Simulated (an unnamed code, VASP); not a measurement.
# SrCa: results and run times by method

The system is a crystal of composition SrCa. A relaxation of cell and atoms at the r²SCAN level (2 atoms, 10×10×10 k mesh) needed 90 s in the unnamed code, on 1 thread of an Intel Xeon at 2.5 GHz (Skylake/Cascade Lake).

Starting cell: 2 atoms, space group Pm-3m, edges of 4.502 Å, angles of 90°, 45.63 Å³ per atom. Relaxation of cell and atoms, computed with the unnamed code. Settings: plane waves to 500 eV with PAW; a 10×10×10 k mesh; no spin polarisation. r²SCAN took 90 s on 1 thread of an Intel Xeon at 2.5 GHz (Skylake/Cascade Lake). Result: relaxed volume 49.66 Å³/atom, no gap.

Starting cell: 2 atoms, space group Pm-3m, edges of 4.630 Å, angles of 90°, 49.63 Å³ per atom. Relaxation of cell and atoms, run with VASP 6.6.1. Settings: plane waves to 500 eV with PAW (Ca_sv, Sr_sv); a 10×10×10 k mesh; no spin polarisation. PBE result: relaxed volume 47.95 Å³/atom, no gap.

The r²SCAN run was launched with `dft run input.yaml --threads 1 --pin off --max-ram 2560MiB --backend cpu --events-out ev --progress --plain --runs-dir out`.

Each time is the wall time of a single run on a host shared with other jobs, which makes it rough. The unnamed code was a development build of December 2026, and later builds may differ in speed. Results belong to these settings; their convergence is not shown here.
